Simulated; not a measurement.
# How long does r²SCAN take for C6H7FOS?

C6H7FOS (SMILES CS(=O)C1=CC=C(F)C1) has 16 atoms, and is taken here as neutral and with spin multiplicity 1. A run at the r²SCAN-D4/def2-SVP level (165 basis functions) took 2.5 s, on 4 threads of an Arm Neoverse V2.

Neighbour distances include: S–O 1.46 Å, C–S 1.80 to 1.86 Å, C–F 1.34 Å, C–C 1.34 to 1.49 Å. Single points, run with an electronic-structure code. Hardware for each run: 4 threads of an Arm Neoverse V2.

| Method | Basis | Energy (hartree) | Wall time | Notes |
| --- | --- | --- | --- | --- |
| r²SCAN-D4 | def2-SVP (165 functions) | −805.33945 | 2.5 s | no search from other starts |
| HF | STO-3G (56 functions) | −793.33437 | 0.28 s |  |

No cost ratio is given, since the runs differ in settings.

The r²SCAN-D4/def2-SVP run was launched with `dft run input.yaml --threads 4 --pin off --max-ram 7830MiB --events-out events.jsonl --progress --plain --runs-dir runs`.

Each time is the wall time of a single run on a host shared with other jobs, which makes it rough. The times of the program are those of a development build of December 2026. Unless noted, its times include a search for a lower state from other starts. Results belong to these settings; their convergence is not shown here.
